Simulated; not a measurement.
# The cost of calculations on Si64C63N

The system is a supercell of composition Si64C63N with a charge of +2 per cell. A run at the HSE06 level (128 atoms, 1×1×1 shifted k mesh) needed 64 s, on one NVIDIA GB200 GPU and 8 threads of an Arm Neoverse V2. Every run below took under five minutes.

Cell: 128 atoms, edges of 12.323 Å, angles of 60°, 10.34 Å³ per atom. Single points with forces, populations and analysis of states, computed with an electronic-structure code. Settings: a 1×1×1 shifted k mesh; spin-polarised; symmetry off. Each run used one NVIDIA GB200 GPU and 8 threads of an Arm Neoverse V2.
- r²SCAN (plane waves to 500 eV with PAW): 8.6 s; gap 0.02 eV, largest force 0.047 eV/Å, net moment 0.89 μB
- HSE06 (plane waves to 420 eV with PAW): 64 s; gap 0.22 eV, largest force 0.091 eV/Å, net moment 1.00 μB

No cost ratio is given, since the runs differ in settings. At one k point in this cell, the results of HSE06 may be off.

The HSE06 run was launched with `dft run in.yaml --threads 8 --pin off --max-ram 118750MiB --runs-dir r --events-out ev --progress --plain --backend cuda --devices 0, --max-vram 170GiB`.

Times are wall-clock times, each measured once on a shared host, where other jobs can slow it. Other jobs may have used the GPU too. The times of the program are those of a development build of December 2026. With spin, its times can include a search for a lower state. Gaps lie between the cell's highest filled and lowest empty level on the k mesh. The results hold for the settings shown, and need not be converged.
